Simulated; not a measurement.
# Timings for C2H6CuN: PBE, RPA@PBE and more

C2H6CuN has 10 atoms, and is taken here as neutral and with spin multiplicity 3, which need not be its ground state. A run at the RPA@PBE/def2-TZVP level (174 basis functions) took 7.5 s, on 4 threads of an Arm Neoverse V1, building on an earlier run. Every run below took under a minute.

Neighbour distances include: Cu–N 1.98 Å, Cu–C 1.85 Å, C–C 1.43 Å, N–H 1.03 Å. Single points, run with an electronic-structure code. Settings: unrestricted; no search from other starts. Each one ran with 4 threads of an Arm Neoverse V1.

| Method | Basis | Energy (hartree) | Correlation energy (hartree) | Wall time | Notes |
| --- | --- | --- | --- | --- | --- |
| BLYP-D4 | def2-TZVP (174 functions) | −1775.11231 | – | 3.0 s | started from an earlier run |
| PBE-D4 | def2-TZVP (174 functions) | −1774.64683 | – | 3.0 s | started from an earlier run |
| r²SCAN-D4 | def2-TZVP (174 functions) | −1774.97282 | – | 7.0 s | started from an earlier run |
| HF | STO-3G (39 functions) | −1752.41363 | – | 0.50 s |  |
| HSE06-D4 | def2-TZVP (174 functions) | −1774.63800 | – | 4.4 s | started from an earlier run |
| PBE0-D4 | def2-TZVP (174 functions) | −1774.64931 | – | 4.5 s | started from an earlier run |
| ωB97X-V | def2-TZVP (174 functions) | −1774.84197 | – | 13 s | started from an earlier run |
| PBE-QIDH | def2-TZVP (174 functions) | −1774.33069 | – | 7.5 s | 12 frozen orbitals; started from an earlier run |
| RPA@PBE | def2-TZVP (174 functions) | −1773.91197 | −1.43600 | 7.5 s | 12 frozen orbitals; started from an earlier run |

No ratio to PBE-D4/def2-TZVP is drawn for the higher levels, because of a start from an earlier run. ⟨S²⟩ of the unrestricted determinant reaches 4.06, against 2.00 for a pure spin state.

The RPA@PBE/def2-TZVP run was launched with `dft run in.yaml --threads 4 --pin off --events-out ev --progress --plain --max-ram 3916MiB`.

Times are wall-clock times, each measured once on a shared host, where other jobs can slow it. The times of the program are those of a development build of December 2026. The results hold for the settings shown, and need not be converged.
